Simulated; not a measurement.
# How long does CCSD(T) take for C3H7BO?

C3H7BO (SMILES BC1CC1O) has 12 atoms, and is taken here as neutral and with spin multiplicity 1. A run at the CCSD(T)/def2-SVP level (105 basis functions) needed 14 s, on 2 threads of an Intel Xeon at 2.5 GHz (Skylake/Cascade Lake).

Neighbour distances include: C–O 1.38 Å, C–C 1.47 to 1.57 Å, B–C 1.52 Å, O–H 0.97 Å. Single points, computed with an electronic-structure code. Each one ran with 2 threads of an Intel Xeon at 2.5 GHz (Skylake/Cascade Lake).

| Method | Basis | Energy (hartree) | Correlation energy (hartree) | Wall time | Notes |
| --- | --- | --- | --- | --- | --- |
| MP2 | def2-TZVPP (253 functions) | −218.09395 | −0.84472 | 11 s | 5 frozen orbitals |
| CCSD(T) | def2-SVP (105 functions) | −217.75788 | −0.75525 | 14 s | 5 frozen orbitals |

No ratio is drawn from the two times, since the runs differ in settings.

Another geometry was used too. Neighbour distances include: C–O 1.38 Å, C–C 1.48 to 1.54 Å, B–C 1.53 Å, O–H 0.96 Å. Single point, computed with an electronic-structure code. Settings: def2-SVP (105 functions); no search from other starts. r²SCAN-D4 took 2.6 s on 2 threads of an Intel Xeon at 2.5 GHz (Skylake/Cascade Lake). Result: energy −218.24616 hartree, HOMO–LUMO gap 4.37 eV.

The CCSD(T)/def2-SVP run was launched with `dft run input.yaml --threads 2 --pin off --max-ram 5220MiB --events-out events.jsonl --progress --plain --runs-dir runs`.

Each time is the wall time of a single run on a shared host, where other jobs can slow it. The times of the program are those of a development build of December 2026. Unless noted, its times include a search for a lower state from other starts. The results hold for the settings shown, and need not be converged.
